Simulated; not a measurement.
# Timings for SnSiH3ClF: HF and B97M-V

SnSiH3ClF (SMILES [F][Sn]([SiH3])[Cl]) has 7 atoms, and is taken here as neutral and with spin multiplicity 4, which need not be its ground state. A run at the B97M-V/def2-TZVPD level (212 basis functions) took 72 s, on 4 threads of an Intel Xeon Platinum 8488C (Sapphire Rapids). Every run below took under five minutes.

Neighbour distances: Sn–Cl 2.35 Å, Sn–Si 2.65 Å, Sn–F 1.93 Å, Si–H 1.48 Å. Single points, computed with an electronic-structure code. Settings: unrestricted; core potential. Each run used 4 threads of an Intel Xeon Platinum 8488C (Sapphire Rapids).

| Method | Basis | Energy (hartree) | Dipole (D) | Wall time | Notes |
| --- | --- | --- | --- | --- | --- |
| B97M-V | def2-TZVPD (212 functions) | −1065.33373 | – | 72 s |  |
| HF | def2-SVPD (130 functions) | −1062.52046 | 4.49 | 1.9 s | no search from other starts; also forces |

No ratio is drawn from the two times, since the runs differ in settings.

The B97M-V/def2-TZVPD run was launched with `dft run in.yaml --threads 4 --pin off --events-out ev --progress --plain --max-ram 10444MiB`.

Each time is the wall time of a single run on a shared host, where other jobs can slow it. The program was a development build of December 2026, and later builds may differ in speed. Unless noted, its times include a search for a lower state from other starts. The results hold for the settings shown, and need not be converged.
